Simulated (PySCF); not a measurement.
C5H11ClSi: results and run times by method

C5H11ClSi (SMILES [SiH3]CC=CCCCl) has 18 atoms, and is taken here as neutral and with spin multiplicity 1. An NMR calculation at the PBE0/pcSseg-1 level (188 basis functions) needed 29 s in PySCF, on 1 thread of an Arm Neoverse V2. Every run below took under a minute.

Neighbour distances include: C–Cl 1.79 Å, Si–C 1.91 Å, C–C 1.32 to 1.52 Å, Si–H 1.46 Å. NMR calculations, computed with PySCF 2.14.0 (with in-house routines). Settings: density fitting. Each one ran with 1 thread of an Arm Neoverse V2.

Method  Basis                      Mean C shielding (ppm)  Mean H shielding (ppm)  HOMO–LUMO gap (eV)  Wall time  Notes
KT2     def2-SVPD (239 functions)  124.7                   28.17                   4.89                41 s
PBE0    pcSseg-1 (188 functions)   110.2                   28.27                   7.06                29 s       also field gradients and fields on a grid

No ratio is drawn from the two times, since the runs differ in settings.

Times are wall-clock times, each measured once on a shared host, where other jobs can slow it. The results hold for the settings shown, and need not be converged.
